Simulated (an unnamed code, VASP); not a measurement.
# KMgH3 at 2 levels of theory: results, times and hardware

The system is a crystal of composition KMgH3. A relaxation of cell and atoms at the r²SCAN+rVV10 level (10 atoms, 6×6×4 k mesh) took 50 s in the unnamed code, on 4 threads of an Arm Neoverse V2.

Starting cell: 10 atoms, space group R-3, edges of 5.431, 5.430 and 6.469 Å, angles of 90°, 114.8° and 120°, 14.45 Å³ per atom. Relaxation of cell and atoms, run with the unnamed code. Settings: plane waves to 500 eV with PAW; a 6×6×4 k mesh; no spin polarisation. r²SCAN+rVV10 took 50 s on 4 threads of an Arm Neoverse V2. Result: relaxed volume 14.45 Å³/atom, gap 3.71 eV.

Starting cell: 10 atoms, edges of 5.384, 5.385 and 5.878 Å, angles of 90.4°, 116.8° and 119.3°, 12.69 Å³ per atom. Relaxation of cell and atoms, computed with VASP 6.6.1. Settings: plane waves to 600 eV with PAW (H, K_sv, Mg); a 6×6×4 k mesh; no spin polarisation; PBEsol. Result: relaxed volume 14.44 Å³/atom, gap 3.17 eV.

The r²SCAN+rVV10 run was launched with `dft run input.yaml --threads 4 --pin off --max-ram 4608MiB --backend cpu --events-out ev --progress --plain --runs-dir out`.

Each time is the wall time of a single run on a shared host, where other jobs can slow it. The unnamed code was a development build of December 2026, and later builds may differ in speed. Gaps are read on the k mesh, which can miss the band edges. The results hold for the settings shown, and need not be converged.
